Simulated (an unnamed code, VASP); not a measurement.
# Fe8Si6: results and run times by method

The system is an interface cell of composition Fe8Si6. A relaxation of the atoms and part of the cell at the r²SCAN level (14 atoms, 9×9×2 k mesh) finished in 27 min in the unnamed code, on 8 threads of an Intel Xeon at 2.7 GHz.

Cell: 14 atoms, edges of 3.820, 3.820 and 16.288 Å, angles of 90°, 90° and 120°. Single point with forces, stress and populations, computed with VASP 6.6.1. Settings: plane waves to 520 eV with PAW (Fe, Si); a 9×9×2 k mesh; spin-polarised; LDA. Result: no gap, largest force 0.077 eV/Å, net moment 14.07 μB.

Another structure of this composition, at the start: 14 atoms, edges of 3.849, 3.849 and 15.974 Å, angles of 90°, 90° and 120°. Relaxation of the atoms and part of the cell, run with the unnamed code. Further output: populations. Settings: plane waves to 500 eV with PAW; a 9×9×2 k mesh; spin-polarised. r²SCAN took 27 min on 8 threads of an Intel Xeon at 2.7 GHz. Result: no gap, net moment 20.29 μB.

The r²SCAN run was launched with `dft run input.yaml --threads 8 --pin off --max-ram 20480MiB --backend cpu --events-out ev --progress --plain --runs-dir out`.

Each time is the wall time of a single run on a host shared with other jobs, which makes it rough. The times of the unnamed code are those of a development build of December 2026. With spin, its times can include a search for a lower state. Some runs may not have reached the lowest state. Results belong to these settings; their convergence is not shown here.
